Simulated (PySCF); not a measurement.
# What mPW1PW91 and PBE0 cost for C4H6N2Si

C4H6N2Si (SMILES [SiH3]c1ccnnc1) has 13 atoms, and is taken here as neutral and with spin multiplicity 1. A run at the PBE0/def2-SVP level (132 basis functions) took 5.6 s in PySCF, on 1 thread of an Intel Xeon Platinum 8488C (Sapphire Rapids). Every run below took under a minute.

Neighbour distances include: Si–C 1.89 Å, N–N 1.30 Å, C–N 1.32 Å, C–C 1.39 to 1.40 Å. NMR calculation, computed with PySCF 2.14.0 (with in-house routines). Settings: pcSseg-1 (156 functions); density fitting; continuum solvent, dichloromethane. mPW1PW91 took 14 s on 1 thread of an Intel Xeon Platinum 8488C (Sapphire Rapids). Result: mean C shielding 36.3 ppm, mean H shielding 24.91 ppm, HOMO–LUMO gap 5.31 eV.

The geometry is the same as above. Single point, computed with PySCF 2.14.0 (with in-house routines). Settings: def2-SVP (132 functions); density fitting; continuum solvent, dichloromethane. PBE0 took 5.6 s on 1 thread of an Intel Xeon Platinum 8488C (Sapphire Rapids). Result: energy −554.26645 hartree, HOMO–LUMO gap 5.16 eV, dipole 5.10 D.

Each time is the wall time of a single run on a host shared with other jobs, which makes it rough. The results hold for the settings shown, and need not be converged.
